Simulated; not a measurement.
# TiIF3 at 4 levels of theory: results, times and hardware

TiIF3 has 5 atoms, and is taken here with a charge of +1 and with spin multiplicity 2. A run at the CCSD(T)/def2-SVP level (99 basis functions) finished in 23 s, on 4 threads of an Intel Xeon Platinum 8581C (Emerald Rapids), building on an earlier run. Every run below took under a minute.

Neighbour distances: Ti–I 2.57 Å, Ti–F 1.73 Å. Single points, run with an electronic-structure code. Settings: unrestricted; no search from other starts; core potential; started from an earlier run. Hardware for each run: 4 threads of an Intel Xeon Platinum 8581C (Emerald Rapids).

| Method | Basis | Energy (hartree) | Correlation energy (hartree) | Wall time | Notes |
| --- | --- | --- | --- | --- | --- |
| PBE-D4 | def2-TZVP (188 functions) | −1446.25176 | – | 13 s |  |
| r²SCAN-D4 | def2-TZVP (188 functions) | −1446.71926 | – | 19 s |  |
| PBE0-D4 | def2-TZVP (188 functions) | −1446.25920 | – | 44 s |  |
| CCSD(T) | def2-SVP (99 functions) | −1443.91090 | −1.02285 | 23 s | 12 frozen orbitals |

No ratio to PBE-D4/def2-TZVP is drawn for r²SCAN-D4/def2-TZVP, PBE0-D4/def2-TZVP or CCSD(T)/def2-SVP, because of different settings or a start from an earlier run.

The CCSD(T)/def2-SVP run was launched with `dft run in.yaml --threads 4 --pin off --events-out ev --progress --plain --max-ram 3916MiB`.

Each time is the wall time of a single run on a shared host, where other jobs can slow it. The times of the program are those of a development build of December 2026. Results belong to these settings; their convergence is not shown here.
